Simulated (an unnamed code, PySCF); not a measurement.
How long does CCSD(T) take for C6H5NS?

C6H5NS (SMILES C#Cc1ccc(N)s1) has 13 atoms, and is taken here as neutral and with spin multiplicity 1. A run at the CCSD(T)/def2-SVP level (141 basis functions) needed 59 s in the unnamed code, on 2 threads of an Arm Neoverse V2.

Neighbour distances include: C–S 1.75 to 1.77 Å, C–N 1.38 Å, C–C 1.22 to 1.42 Å, N–H 1.01 Å. Single points, computed with the unnamed code. Each one ran with 2 threads of an Arm Neoverse V2.

Method   Basis                       Energy (hartree)  Correlation energy (hartree)  Wall time  Notes
MP2      def2-TZVPP (329 functions)  −683.44201        −1.31339                      20 s       12 frozen orbitals
CCSD(T)  def2-SVP (141 functions)    −682.83013        −1.16029                      59 s       12 frozen orbitals

No ratio is drawn from the two times, since the runs differ in settings.

Another geometry was used too. Neighbour distances include: C–S 1.74 to 1.76 Å, C–N 1.38 Å, C–C 1.20 to 1.41 Å, N–H 1.01 Å. NMR calculation, computed with PySCF 2.14.0 (with in-house routines). Settings: pcSseg-1 (168 functions); density fitting; continuum solvent, dimethylsulfoxide; PBE0. Result: mean C shielding 70.3 ppm, mean H shielding 26.47 ppm, HOMO–LUMO gap 4.88 eV.

Neighbour distances include: C–S 1.74 to 1.76 Å, C–N 1.38 Å, C–C 1.20 to 1.41 Å, N–H 1.01 Å. Single point, run with the unnamed code. Settings: def2-SVP (141 functions); no search from other starts. r²SCAN-D4 took 3.6 s on 2 threads of an Arm Neoverse V2. Result: energy −683.98545 hartree, HOMO–LUMO gap 3.51 eV.

The CCSD(T)/def2-SVP run was launched with:
    dft run input.yaml --threads 2 --pin off --max-ram 5220MiB --events-out events.jsonl --progress --plain --runs-dir runs

Times are wall-clock times, each measured once on a host shared with other jobs, which makes it rough. The times of the unnamed code are those of a development build of December 2026. Unless noted, its times include a search for a lower state from other starts. Results belong to these settings; their convergence is not shown here.
